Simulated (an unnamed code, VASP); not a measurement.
# What PBEsol and r²SCAN cost for K2MnS2

The system is a crystal of composition K2MnS2. A run at the r²SCAN level (10 atoms, 5×5×5 k mesh) took 47 min in VASP, with 1 MPI rank on an Intel Xeon.

Cell: 10 atoms, space group Ibam, edges of 7.841 Å, angles of 127.5°, 72.6° and 133.6°, 27.06 Å³ per atom. Single points with forces, stress and fields on a grid, run with VASP 6.6.1. Settings: plane waves to 520 eV with PAW (K_sv, Mn_pv, S). Each run used 1 MPI rank on an Intel Xeon.
- PBEsol+U (4×4×4 mesh; U = 3 eV on Mn; spin-polarised; also populations): 16 min; gap 2.47 eV, pressure −0.7 GPa, largest force 0.047 eV/Å
- r²SCAN (5×5×5 mesh; no spin polarisation): 47 min; no gap, pressure −6.1 GPa, largest force 1.936 eV/Å

No cost ratio is given, since the runs differ in settings. The time of r²SCAN includes a first step with PBE, which took 10 min.

Starting cell: 10 atoms, space group Ibam, edges of 7.851 Å, angles of 128.1°, 72.7° and 132.9°, 27.26 Å³ per atom. Relaxation of cell and atoms, computed with the unnamed code. Further output: populations. Settings: plane waves to 500 eV with PAW; a 4×4×4 k mesh; spin-polarised; started from an earlier run. r²SCAN result: relaxed volume 26.69 Å³/atom, gap 2.84 eV.

Each step of the r²SCAN (VASP) run was launched with `mpirun -np 1 vasp_std > vasp.out`.

Each time is the wall time of a single run on a shared host, where other jobs can slow it. The unnamed code was a development build of December 2026. Gaps are read on the k mesh, which can miss the band edges. Results belong to these settings; their convergence is not shown here.
